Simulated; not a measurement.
Timings for TlPb2: PBE, r²SCAN and more

The system is a crystal of composition TlPb2. A run at the r²SCAN level (6 atoms, 8×8×8 k mesh) finished in 29 s, on 4 threads of an Arm Neoverse V2. Every run below took under a minute.

Cell: 6 atoms, space group Fd-3m, edges of 6.626 Å, angles of 60°, 34.28 Å³ per atom. Single points with forces and stress, run with an electronic-structure code. Settings: no spin polarisation. Each run used 4 threads of an Arm Neoverse V2.

Method  Basis        k mesh  Gap (eV)  Pressure (GPa)  Wall time  Notes
LDA     PAW, 420 eV  8×8×8   none      −3.6            18 s       also bands on a path, DOS, Bader charges, populations and fields on a grid
PBE     PAW, 420 eV  4×4×4   none      0.0             1.5 s
r²SCAN  PAW, 500 eV  8×8×8   none      −1.0            29 s       also bands on a path, DOS, Bader charges, populations and fields on a grid

No ratio to PBE is drawn for r²SCAN, since the runs differ in settings.

The r²SCAN run was launched with:
    dft run input.yaml --threads 4 --pin off --max-ram 8192MiB --backend cpu --events-out ev --progress --plain --runs-dir out

Each time is the wall time of a single run on a host shared with other jobs, which makes it rough. The program was a development build of December 2026, and later builds may differ in speed. The results hold for the settings shown, and need not be converged.
